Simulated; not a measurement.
What PBE and CCSD(T) cost for C2H6O

C2H6O (SMILES CC=O.[H][H]) has 9 atoms, and is taken here as neutral and with spin multiplicity 1. A run at the CCSD(T)/def2-TZVPPD level (216 basis functions) finished in 49 s, on 2 threads of an Intel Xeon Platinum 8488C (Sapphire Rapids). Every run below took under a minute.

Neighbour distances: C–O 1.20 Å, C–C 1.49 Å, C–H 1.09 to 1.11 Å, H–H 0.75 Å. No bond of normal length joins C2H4O and H2, which come within 2.64 Å. Single points, run with an electronic-structure code. Each run used 2 threads of an Intel Xeon Platinum 8488C (Sapphire Rapids).

Method     Basis                        Energy (hartree)  Correlation energy (hartree)  HOMO–LUMO gap (eV)  Wall time  Notes
PBE-D4     def2-TZVPPD (216 functions)  −154.87862        –                             –                   1.5 s
revPBE-D4  def2-TZVPPD (216 functions)  −155.04004        –                             –                   1.4 s
B97M-V     def2-TZVPPD (216 functions)  −155.04594        –                             –                   4.8 s
r²SCAN-D4  def2-TZVPPD (216 functions)  −154.97915        –                             –                   2.3 s
HF         STO-3G (21 functions)        −152.06022        –                             –                   0.10 s
HSE06-D4   def2-TZVPPD (216 functions)  −154.87848        –                             –                   2.4 s
PBE0-D4    def2-TZVPPD (216 functions)  −154.88733        –                             6.79                1.9 s
ωB97M-V    def2-TZVPPD (216 functions)  −154.99169        –                             –                   6.0 s
B2PLYP     def2-TZVPPD (216 functions)  −154.94454        –                             –                   4.6 s      3 frozen orbitals
MP2        def2-QZVPPD (390 functions)  −154.76157        −0.63925                      –                   20 s       3 frozen orbitals
CCSD(T)    def2-TZVPPD (216 functions)  −154.76750        −0.65237                      –                   49 s       3 frozen orbitals

At the same numerical settings on the same kind of machine, ωB97M-V/def2-TZVPPD took about 4.0 times as long as PBE-D4/def2-TZVPPD, B2PLYP/def2-TZVPPD about 3.1 times and CCSD(T)/def2-TZVPPD about 32 times. No ratio to PBE-D4/def2-TZVPPD is drawn for MP2/def2-QZVPPD, since the runs differ in settings.

The CCSD(T)/def2-TZVPPD run was launched with:
    dft run in.yaml --threads 2 --pin off --events-out ev --progress --plain --max-ram 5222MiB

Each time is the wall time of a single run on a shared host, where other jobs can slow it. The times of the program are those of a development build of December 2026. Unless noted, its times include a search for a lower state from other starts. The results hold for the settings shown, and need not be converged.
